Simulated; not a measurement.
# CHNaSb at 2 levels of theory: results, times and hardware

CHNaSb has 4 atoms, and is taken here as neutral and with spin multiplicity 2. A run at the r²SCAN-D4/def2-SVP level (60 basis functions) finished in 5.4 s, on 1 thread of an Arm Neoverse V1.

Neighbour distances: Na–Sb 3.79 Å, C–Sb 1.97 Å, Na–C 2.25 Å, Sb–H 1.77 Å. Single points, run with an electronic-structure code. Settings: unrestricted. Each one ran with 1 thread of an Arm Neoverse V1.
- r²SCAN-D4 (def2-SVP, 60 functions; no search from other starts; core potential): 5.4 s; energy −441.06235 hartree
- HF (STO-3G, 42 functions): 1.8 s; energy −6449.05405 hartree

No cost ratio is given, since the runs differ in settings. ⟨S²⟩ of the unrestricted determinant reaches 1.37, against 0.75 for a pure spin state.

The r²SCAN-D4/def2-SVP run was launched with `dft run input.yaml --threads 1 --pin off --max-ram 2610MiB --events-out events.jsonl --progress --plain --runs-dir runs`.

Times are wall-clock times, each measured once on a shared host, where other jobs can slow it. The program was a development build of December 2026, and later builds may differ in speed. Unless noted, its times include a search for a lower state from other starts. The results hold for the settings shown, and need not be converged.
